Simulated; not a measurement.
Timings for CH6O3Zr: HF and r²SCAN

CH6O3Zr has 11 atoms, and is taken here as neutral and with spin multiplicity 1. A run at the r²SCAN-D4/def2-SVP level (117 basis functions) took 1.6 s, on 2 threads of an Intel Xeon Platinum 8488C (Sapphire Rapids).

Neighbour distances include: Zr–O 1.90 Å, Zr–C 2.78 Å, C–O 1.40 Å, Zr–H 1.78 to 2.55 Å. Single points, run with an electronic-structure code. Hardware for each run: 2 threads of an Intel Xeon Platinum 8488C (Sapphire Rapids).

Method     Basis                     Energy (hartree)  HOMO–LUMO gap (eV)  Wall time  Notes
r²SCAN-D4  def2-SVP (117 functions)  −314.26369        5.50                1.6 s      no search from other starts; core potential
HF         STO-3G (53 functions)     −3765.84629       –                   0.44 s

No cost ratio is given, since the runs differ in settings.

The r²SCAN-D4/def2-SVP run was launched with:
    dft run input.yaml --threads 2 --pin off --max-ram 5220MiB --events-out events.jsonl --progress --plain --runs-dir runs

Each time is the wall time of a single run on a shared host, where other jobs can slow it. The times of the program are those of a development build of December 2026. Unless noted, its times include a search for a lower state from other starts. The results hold for the settings shown, and need not be converged.
